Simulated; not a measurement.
# The cost of calculations on InSiH2O

InSiH2O has 5 atoms, and is taken here as neutral and with spin multiplicity 2. A geometry optimisation at the BHLYP/def2-SVP level (68 basis functions) took 61 s, on 1 thread of an Arm Neoverse V2. Every run below took under five minutes.

Neighbour distances at the start: In–O 2.33 Å, Si–O 1.54 Å, Si–H 1.52 Å. No bond of normal length joins InSiHO and H, which come within 1.83 Å. Geometry optimisations, computed with an electronic-structure code. Settings: def2-SVP (68 functions); unrestricted; core potential.

| Method | Energy (hartree) | Dipole (D) | Wall time | Hardware |
| --- | --- | --- | --- | --- |
| PBE-D4 | −555.66572 | 1.24 | 23 s | 2 threads, AMD EPYC 7B13 (Zen 3) |
| BHLYP | −555.74103 | 3.04 | 61 s | 1 thread, Arm Neoverse V2 |

No ratio is drawn from the two times, since the runs differ in hardware and settings.

The BHLYP run was launched with `dft run input.yaml --threads 1 --pin off --max-ram 2048MiB --backend cpu --events-out ev --progress --plain --runs-dir out`.

Each time is the wall time of a single run on a host shared with other jobs, which makes it rough. The program was a development build of December 2026, and later builds may differ in speed. Unless noted, its times include a search for a lower state from other starts. The results hold for the settings shown, and need not be converged.
